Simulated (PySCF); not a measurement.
# C6H5FO at 2 levels of theory: results, times and hardware

C6H5FO (SMILES C=CC(F)c1cc1=O) has 13 atoms, and is taken here as neutral and with spin multiplicity 1. An NMR calculation at the PBE0/pcSseg-1 level (161 basis functions) took 16 s in PySCF, on 1 thread of an Arm Neoverse V1. Every run below took under a minute.

Neighbour distances: C–F 1.38 Å, C–O 1.17 Å, C–C 1.35 to 1.52 Å, C–H 1.04 to 1.19 Å. TDDFT calculation with polarisability, computed with PySCF 2.14.0 (with in-house routines). Settings: def2-SVPD (206 functions); density fitting. CAM-B3LYP (5 singlets and 2 triplets) took 33 s on 1 thread of an Arm Neoverse V1. Result: lowest singlet excitation 4.24 eV, HOMO–LUMO gap 8.19 eV.

The geometry is the same as above. NMR calculation with field gradients, run with PySCF 2.14.0 (with in-house routines). Settings: pcSseg-1 (161 functions); density fitting. PBE0 took 16 s on 1 thread of an Arm Neoverse V1. Result: mean C shielding 41.0 ppm, mean H shielding 24.25 ppm, HOMO–LUMO gap 5.64 eV.

Times are wall-clock times, each measured once on a host shared with other jobs, which makes it rough. The results hold for the settings shown, and need not be converged.
